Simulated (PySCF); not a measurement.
# PmH2OCl3: results and run times by method

PmH2OCl3 has 7 atoms, and is taken here as neutral and with spin multiplicity 1. A run at the B3LYP level (111 basis functions) took 14 s in PySCF, on 2 threads of an Arm Neoverse V1, building on an earlier run.

Neighbour distances: Pm–Cl 2.55 to 2.56 Å, Pm–O 2.45 Å, O–H 0.97 Å. Single points with forces, run with PySCF 2.14.0. Settings: Pm lcecp-1-SVP with ECP50, Cl def2-SVP, O def2-SVP, H def2-SVP (111 functions); density fitting; 4 f electrons in the core, outside the multiplicity; started from an earlier run. Hardware for each run: 2 threads of an Arm Neoverse V1.

| Method | Energy (hartree) | HOMO–LUMO gap (eV) | Dipole (D) | Wall time |
| --- | --- | --- | --- | --- |
| PBE | −1490.31437 | 4.76 | 5.60 | 14 s |
| B3LYP | −1491.00941 | 6.24 | 5.66 | 14 s |

No ratio is drawn from the two times, because of a start from an earlier run.

The B3LYP run was launched with `OMP_NUM_THREADS=2 python run.py`.

Times are wall-clock times, each measured once on a shared host, where other jobs can slow it. The results hold for the settings shown, and need not be converged.
